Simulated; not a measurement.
# The cost of calculations on C12H10S2

C12H10S2 has 24 atoms, and is taken here with a charge of −1 and with spin multiplicity 2. A run at the B3LYP-D4/def2-TZVP level (506 basis functions) needed 76 s, on 4 threads of an Arm Neoverse V1, building on an earlier run.

Neighbour distances: C–S 1.77 to 1.78 Å, C–C 1.40 to 1.41 Å, S–H 1.36 Å, C–H 1.10 Å. Single points, computed with an electronic-structure code. Settings: def2-TZVP (506 functions); unrestricted; no search from other starts. Each one ran with 4 threads of an Arm Neoverse V1.

| Method | Energy (hartree) | Wall time | Notes |
| --- | --- | --- | --- |
| PBE-D4 | −1258.95783 | 69 s | started from an earlier run |
| B3LYP-D4 | −1259.94564 | 76 s | started from an earlier run |
| PBE0-D4 | −1259.04739 | 1.8 min |  |

No ratio to PBE-D4 is drawn for B3LYP-D4 or PBE0-D4, because of different settings or a start from an earlier run. The highest filled level lies above zero in at least one run, where the extra charge is then held only by the finite basis.

The B3LYP-D4 run was launched with `dft run in.yaml --threads 4 --pin off --events-out ev --progress --plain --max-ram 9574MiB`.

Times are wall-clock times, each measured once on a host shared with other jobs, which makes it rough. The program was a development build of December 2026, and later builds may differ in speed. The results hold for the settings shown, and need not be converged.
